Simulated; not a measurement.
# CH5Si2: results and run times by method

CH5Si2 (SMILES [CH2-][SiH2][SiH]) has 8 atoms, and is taken here with a charge of −1 and with spin multiplicity 3, which need not be its ground state. A run at the r²SCAN-D4/def2-SVPD level (108 basis functions) took 2.5 s, on 2 threads of an Arm Neoverse V2. Every run below took under ten seconds.

Neighbour distances: Si–Si 2.25 Å, Si–C 1.82 Å, Si–H 1.50 to 1.51 Å, C–H 1.09 Å. Single points, run with an electronic-structure code. Settings: unrestricted. Hardware for each run: 2 threads of an Arm Neoverse V2.

| Method | Basis | Energy (hartree) | Wall time | Notes |
| --- | --- | --- | --- | --- |
| r²SCAN-D4 | def2-SVPD (108 functions) | −619.73466 | 2.5 s | no search from other starts |
| HF | STO-3G (28 functions) | −611.21680 | 0.10 s |  |

No cost ratio is given, since the runs differ in settings.

The r²SCAN-D4/def2-SVPD run was launched with `dft run input.yaml --threads 2 --pin off --max-ram 4350MiB --events-out events.jsonl --progress --plain --runs-dir runs`.

Times are wall-clock times, each measured once on a shared host, where other jobs can slow it. The times of the program are those of a development build of December 2026. Unless noted, its times include a search for a lower state from other starts. The results hold for the settings shown, and need not be converged.
